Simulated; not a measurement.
# InNH6O3 at 11 levels of theory: results, times and hardware

InNH6O3 (SMILES [NH3+][In-]([OH])([OH])[OH]) has 11 atoms, and is taken here as neutral and with spin multiplicity 1. A run at the CCSD(T)/def2-TZVPP level (258 basis functions) took 6.1 min, on 4 threads of an Arm Neoverse V1.

Neighbour distances: In–O 2.00 Å, In–N 2.30 Å, O–H 0.96 Å, N–H 1.01 Å. Single points, computed with an electronic-structure code. Settings: core potential. Each run used 4 threads of an Arm Neoverse V1.

| Method | Basis | Energy (hartree) | Correlation energy (hartree) | HOMO–LUMO gap (eV) | Dipole (D) | Wall time | Notes |
| --- | --- | --- | --- | --- | --- | --- | --- |
| LDA | def2-TZVPP (258 functions) | −471.97551 | – | 4.33 | – | 1.4 s |  |
| BLYP-D4 | def2-TZVPP (258 functions) | −474.29865 | – | 4.27 | – | 2.2 s |  |
| B97M-V | def2-TZVPP (258 functions) | −474.30411 | – | 4.90 | – | 8.5 s |  |
| r²SCAN-D4 | def2-TZVPP (258 functions) | −474.31829 | – | 5.07 | 3.42 | 4.6 s | also forces |
| HSE06-D4 | def2-TZVPP (258 functions) | −474.06660 | – | 6.15 | – | 3.9 s |  |
| PBE0-D4 | def2-TZVPP (258 functions) | −474.08150 | – | 6.94 | – | 3.3 s |  |
| r²SCANh-D4 | def2-TZVPP (258 functions) | −474.28522 | – | 6.02 | – | 5.5 s |  |
| PBE-QIDH | def2-TZVPP (258 functions) | −473.84189 | – | – | – | 6.5 s | 8 frozen orbitals |
| MP2 | def2-QZVPP (490 functions) | −473.49524 | −1.52910 | – | – | 30 s | 8 frozen orbitals |
| RPA@PBE | def2-TZVPP (258 functions) | −473.76417 | −1.88998 | – | – | 7.0 s | 8 frozen orbitals |
| CCSD(T) | def2-TZVPP (258 functions) | −473.25898 | −1.30885 | – | – | 6.1 min | 8 frozen orbitals |

On like hardware and at like settings, PBE-QIDH/def2-TZVPP took about 4.7 times as long as LDA/def2-TZVPP, RPA@PBE/def2-TZVPP about 5.0 times and CCSD(T)/def2-TZVPP about 260 times. No ratio to LDA/def2-TZVPP is drawn for r²SCAN-D4/def2-TZVPP or MP2/def2-QZVPP, since the runs differ in settings.

The CCSD(T)/def2-TZVPP run was launched with `dft run in.yaml --threads 4 --pin off --events-out ev --progress --plain --max-ram 10444MiB`.

Each time is the wall time of a single run on a shared host, where other jobs can slow it. The times of the program are those of a development build of December 2026. Unless noted, its times include a search for a lower state from other starts. Results belong to these settings; their convergence is not shown here.
